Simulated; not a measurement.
# C5H5NOSi at 2 levels of theory: results, times and hardware

C5H5NOSi (SMILES N#CC1=C[SiH2]C=C1O) has 13 atoms, and is taken here as neutral and with spin multiplicity 1. A run at the r²SCAN-D4/def2-SVP level (141 basis functions) took 2.5 s, on 2 threads of an Intel Xeon 6975P-C (Granite Rapids). Every run below took under ten seconds.

Neighbour distances include: Si–C 1.87 to 1.89 Å, C–O 1.35 Å, C–N 1.15 Å, C–C 1.34 to 1.48 Å. Single points, run with an electronic-structure code. Each one ran with 2 threads of an Intel Xeon 6975P-C (Granite Rapids).

| Method | Basis | Energy (hartree) | HOMO–LUMO gap (eV) | Wall time | Notes |
| --- | --- | --- | --- | --- | --- |
| r²SCAN-D4 | def2-SVP (141 functions) | −612.41623 | 3.01 | 2.5 s | no search from other starts |
| HF | STO-3G (49 functions) | −603.05586 | – | 0.26 s |  |

No ratio is drawn from the two times, since the runs differ in settings.

The r²SCAN-D4/def2-SVP run was launched with `dft run input.yaml --threads 2 --pin off --max-ram 5220MiB --events-out events.jsonl --progress --plain --runs-dir runs`.

Each time is the wall time of a single run on a shared host, where other jobs can slow it. The program was a development build of December 2026, and later builds may differ in speed. Unless noted, its times include a search for a lower state from other starts. The results hold for the settings shown, and need not be converged.
